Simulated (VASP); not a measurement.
Sc5Si3 at 2 levels of theory: results, times and hardware

The system is a crystal of composition Sc5Si3. A run at the r²SCAN level (16 atoms, 5×5×6 k mesh) finished in 25 min in VASP, with 1 MPI rank on an Intel Xeon Platinum 8488C (Sapphire Rapids).

Cell: 16 atoms, space group P6_3/mcm, edges of 7.895, 7.895 and 5.845 Å, angles of 90°, 90° and 120°, 19.72 Å³ per atom. Single points with forces, stress and field gradients, run with VASP 6.6.1. Settings: no spin polarisation.

Method  Basis                    k mesh  Gap (eV)  Pressure (GPa)  Largest force (eV/Å)  Wall time  Hardware
PBE     PAW (Sc_sv, Si), 400 eV  5×5×5   none      −0.1            0.046                 6.0 min    1 MPI rank, AMD EPYC 7R13 (Zen 3)
r²SCAN  PAW (Sc_sv, Si), 440 eV  5×5×6   none      −0.1            0.026                 25 min     1 MPI rank, Intel Xeon Platinum 8488C (Sapphire Rapids)

No cost ratio is given, since the runs differ in hardware and settings. The time of r²SCAN includes a first step with PBE, which took 8.5 min.

Each step of the r²SCAN run was launched with:
    mpirun -np 1 vasp_std > vasp.out

Times are wall-clock times, each measured once on a shared host, where other jobs can slow it. The results hold for the settings shown, and need not be converged.
